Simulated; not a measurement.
# Timings for BSi2H5Cl: HF and r²SCAN

BSi2H5Cl (SMILES [SiH2][SiH+][BH2-]Cl) has 9 atoms, and is taken here as neutral and with spin multiplicity 2. A run at the r²SCAN-D4/def2-SVP level (93 basis functions) finished in 2.8 s, on 2 threads of an Intel Xeon Platinum 8259CL (Cascade Lake).

Neighbour distances include: Si–Si 2.25 Å, B–Cl 1.91 Å, B–Si 1.98 Å, Si–H 1.47 to 1.49 Å. Single points, run with an electronic-structure code. Settings: unrestricted. Each run used 2 threads of an Intel Xeon Platinum 8259CL (Cascade Lake).
- r²SCAN-D4 (def2-SVP, 93 functions; no search from other starts): 2.8 s; energy −1066.53356 hartree
- HF (STO-3G, 37 functions): 0.38 s; energy −1053.01215 hartree

No cost ratio is given, since the runs differ in settings.

The r²SCAN-D4/def2-SVP run was launched with `dft run input.yaml --threads 2 --pin off --max-ram 4350MiB --events-out events.jsonl --progress --plain --runs-dir runs`.

Times are wall-clock times, each measured once on a host shared with other jobs, which makes it rough. The times of the program are those of a development build of December 2026. Unless noted, its times include a search for a lower state from other starts. Results belong to these settings; their convergence is not shown here.
